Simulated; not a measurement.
# Timings for CH6BNaSe: HF and r²SCAN

CH6BNaSe has 10 atoms, and is taken here as neutral and with spin multiplicity 1. A run at the r²SCAN-D4/def2-SVP level (105 basis functions) took 2.0 s, on 2 threads of an Arm Neoverse V2. Every run below took under ten seconds.

Neighbour distances include: Na–Se 2.87 Å, C–Se 1.97 Å, B–Se 2.18 Å, Na–C 2.82 Å. Single points, computed with an electronic-structure code. Each run used 2 threads of an Arm Neoverse V2.

| Method | Basis | Energy (hartree) | Wall time | Notes |
| --- | --- | --- | --- | --- |
| r²SCAN-D4 | def2-SVP (105 functions) | −2629.84398 | 2.0 s | no search from other starts |
| HF | STO-3G (43 functions) | −2598.54473 | 0.18 s |  |

No ratio is drawn from the two times, since the runs differ in settings.

The r²SCAN-D4/def2-SVP run was launched with `dft run input.yaml --threads 2 --pin off --max-ram 4350MiB --events-out events.jsonl --progress --plain --runs-dir runs`.

Times are wall-clock times, each measured once on a host shared with other jobs, which makes it rough. The times of the program are those of a development build of December 2026. Unless noted, its times include a search for a lower state from other starts. Results belong to these settings; their convergence is not shown here.
